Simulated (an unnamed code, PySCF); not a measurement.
# How long does PBE0 take for C4H8OS?

C4H8OS (SMILES C1COCSC1) has 14 atoms, and is taken here as neutral and with spin multiplicity 1. An NMR calculation at the PBE0/pcSseg-1 level (149 basis functions) needed 10 s in PySCF, on 1 thread of an Intel Xeon 6975P-C (Granite Rapids).

Neighbour distances: C–S 1.82 to 1.85 Å, C–O 1.38 to 1.41 Å, C–C 1.52 to 1.54 Å, C–H 1.09 to 1.10 Å. Single points, computed with the unnamed code. Each run used 2 threads of an Intel Xeon at 2.7 GHz.
- r²SCAN-D4 (def2-SVP, 128 functions; no search from other starts): energy −630.17685 hartree
- HF (STO-3G, 42 functions): energy −621.31802 hartree

Another geometry was used too. Neighbour distances: C–S 1.82 to 1.85 Å, C–O 1.38 to 1.41 Å, C–C 1.52 to 1.53 Å, C–H 1.10 to 1.11 Å. NMR calculation, run with PySCF 2.14.0 (with in-house routines). Settings: pcSseg-1 (149 functions); density fitting. PBE0 took 10 s on 1 thread of an Intel Xeon 6975P-C (Granite Rapids). Result: mean C shielding 138.3 ppm, mean H shielding 28.18 ppm, HOMO–LUMO gap 7.21 eV.

The r²SCAN-D4/def2-SVP run was launched with `dft run input.yaml --threads 2 --pin off --max-ram 4350MiB --events-out events.jsonl --progress --plain --runs-dir runs`.

Each time is the wall time of a single run on a host shared with other jobs, which makes it rough. The unnamed code was a development build of December 2026. The results hold for the settings shown, and need not be converged.
